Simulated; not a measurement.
# CuPH3Cl at 2 levels of theory: results, times and hardware

CuPH3Cl has 6 atoms, and is taken here with a charge of −1 and with spin multiplicity 2. A run at the B3LYP5/aug-cc-pVDZ level (140 basis functions) needed 15 s, on 4 threads of an Arm Neoverse V2. Every run below took under a minute.

Neighbour distances: Cu–Cl 2.09 Å, Cu–P 2.14 Å, P–H 1.42 Å. Single point, computed with an electronic-structure code. Settings: def2-SVPD (109 functions); unrestricted. BLYP took 4.1 s on 4 threads of an Arm Neoverse V2. Result: energy −2443.53579 hartree.

Another geometry was used too. Neighbour distances: Cu–Cl 2.18 Å, Cu–P 2.03 Å, P–H 1.43 to 1.51 Å. The geometry need not be a minimum. Single point with forces, run with an electronic-structure code. Settings: aug-cc-pVDZ (140 functions); restricted open-shell. B3LYP5 took 15 s on 4 threads of an Arm Neoverse V2. Result: energy −2443.83640 hartree.

The B3LYP5/aug-cc-pVDZ run was launched with `dft run in.yaml --threads 4 --pin off --events-out ev --progress --plain --max-ram 3916MiB`.

Each time is the wall time of a single run on a shared host, where other jobs can slow it. The program was a development build of December 2026, and later builds may differ in speed. Unless noted, its times include a search for a lower state from other starts. The results hold for the settings shown, and need not be converged.
